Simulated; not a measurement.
# AlSiH2OCl: results and run times by method

AlSiH2OCl has 6 atoms, and is taken here as neutral and with spin multiplicity 1. A run at the CCSD(T)/def2-TZVPP level (185 basis functions) took 61 s, on 2 threads of an Arm Neoverse N1. Every run below took under five minutes.

Neighbour distances include: Si–Cl 2.06 Å, Al–Si 2.27 Å, Si–O 1.67 Å, Al–O 1.75 Å. Single points, computed with an electronic-structure code. Settings: def2-TZVPP (185 functions). Each one ran with 2 threads of an Arm Neoverse N1.

| Method | Energy (hartree) | Correlation energy (hartree) | HOMO–LUMO gap (eV) | Wall time | Notes |
| --- | --- | --- | --- | --- | --- |
| PBE-D4 | −1068.15133 | – | – | 3.4 s |  |
| r²SCAN-D4 | −1068.58166 | – | – | 8.0 s |  |
| B3LYP-D4 | −1068.76324 | – | – | 4.7 s |  |
| PBE0-D4 | −1068.23355 | – | 4.79 | 5.5 s |  |
| ωB97M-V | −1068.61978 | – | – | 16 s |  |
| CCSD(T) | −1067.19715 | −0.67233 | – | 61 s | 16 frozen orbitals |

On like hardware and at like settings, r²SCAN-D4 took about 2.4 times as long as PBE-D4, ωB97M-V about 4.8 times and CCSD(T) about 18 times.

The CCSD(T) run was launched with `dft run in.yaml --threads 2 --pin off --events-out ev --progress --plain --max-ram 4352MiB`.

Each time is the wall time of a single run on a host shared with other jobs, which makes it rough. The program was a development build of December 2026, and later builds may differ in speed. Unless noted, its times include a search for a lower state from other starts. Results belong to these settings; their convergence is not shown here.
